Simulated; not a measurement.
# How long does r²SCAN0 take for C4HF5?

C4HF5 (SMILES FC(F)C#CC(F)(F)F) has 10 atoms, and is taken here as neutral and with spin multiplicity 3, which need not be its ground state. A run at the r²SCAN0/def2-TZVP level (285 basis functions) finished in 76 s, on 8 threads of an Intel Xeon at 2.5 GHz.

Neighbour distances: C–F 1.33 to 1.35 Å, C–C 1.20 to 1.46 Å, C–H 1.09 Å. Single point, computed with an electronic-structure code. Settings: def2-TZVP (285 functions); unrestricted; density fitting. r²SCAN0 took 76 s on 8 threads of an Intel Xeon at 2.5 GHz. Result: energy −651.88115 hartree.

Another geometry was used too. Neighbour distances: C–F 1.34 to 1.35 Å, C–C 1.20 to 1.46 Å, C–H 1.10 Å. Single point, computed with an electronic-structure code. Settings: def2-SVP (131 functions); unrestricted; no search from other starts. r²SCAN-D4 took 8.1 s on 4 threads of an Arm Neoverse V1. Result: energy −651.17721 hartree.

The r²SCAN0/def2-TZVP run was launched with `dft run in.yaml --threads 8 --pin off --events-out ev --progress --plain --max-ram 20889MiB`.

Each time is the wall time of a single run on a host shared with other jobs, which makes it rough. The times of the program are those of a development build of December 2026. Unless noted, its times include a search for a lower state from other starts. Results belong to these settings; their convergence is not shown here.
